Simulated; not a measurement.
# LaCu5: results and run times by method

The system is a crystal of composition LaCu5. A relaxation of cell and atoms at the r²SCAN level (6 atoms, 9×9×10 k mesh) took 4.0 min, on 1 thread of an Intel Xeon Platinum 8488C (Sapphire Rapids). Every run below took under five minutes.

Starting cell: 6 atoms, space group P6/mmm, edges of 5.217, 5.217 and 4.080 Å, angles of 90°, 90° and 120°, 16.03 Å³ per atom. Relaxations of cell and atoms, computed with an electronic-structure code. Settings: no spin polarisation.

| Method | Basis | k mesh | Relaxed volume (Å³/atom) | Gap (eV) | Wall time | Hardware |
| --- | --- | --- | --- | --- | --- | --- |
| PBE | PAW, 420 eV | 12×12×10 | 16.03 | none | 3.6 min | 1 thread, Arm Neoverse V2 |
| r²SCAN | PAW, 500 eV | 9×9×10 | 15.54 | none | 4.0 min | 1 thread, Intel Xeon Platinum 8488C (Sapphire Rapids) |

No ratio is drawn from the two times, since the runs differ in hardware and settings.

The r²SCAN run was launched with `dft run input.yaml --threads 1 --pin off --max-ram 2560MiB --backend cpu --events-out ev --progress --plain --runs-dir out`.

Each time is the wall time of a single run on a shared host, where other jobs can slow it. The program was a development build of December 2026, and later builds may differ in speed. Results belong to these settings; their convergence is not shown here.
